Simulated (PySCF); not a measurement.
The cost of calculations on C6H4FO

C6H4FO (SMILES [O-]c1ccccc1F) has 12 atoms, and is taken here with a charge of −1 and with spin multiplicity 1. A TDDFT calculation at the PBE0/def2-SVPD level (198 basis functions) finished in 24 s in PySCF, on 1 thread of an Arm Neoverse V2. Every run below took under a minute.

Neighbour distances: C–F 1.39 Å, C–O 1.25 Å, C–C 1.37 to 1.43 Å, C–H 1.08 to 1.09 Å. TDDFT calculations with polarisability, computed with PySCF 2.14.0 (with in-house routines). Settings: density fitting. Each run used 1 thread of an Arm Neoverse V2.

Method  Basis                      Lowest singlet excitation (eV)  HOMO–LUMO gap (eV)  Wall time  Notes
OLYP    pcSseg-0 (80 functions)    3.66                            3.40                12 s       1 singlet; Tamm–Dancoff
PBE0    def2-SVPD (198 functions)  4.13                            5.13                24 s       6 singlets and 2 triplets

No cost ratio is given, since the runs differ in settings.

Each time is the wall time of a single run on a shared host, where other jobs can slow it. The results hold for the settings shown, and need not be converged.
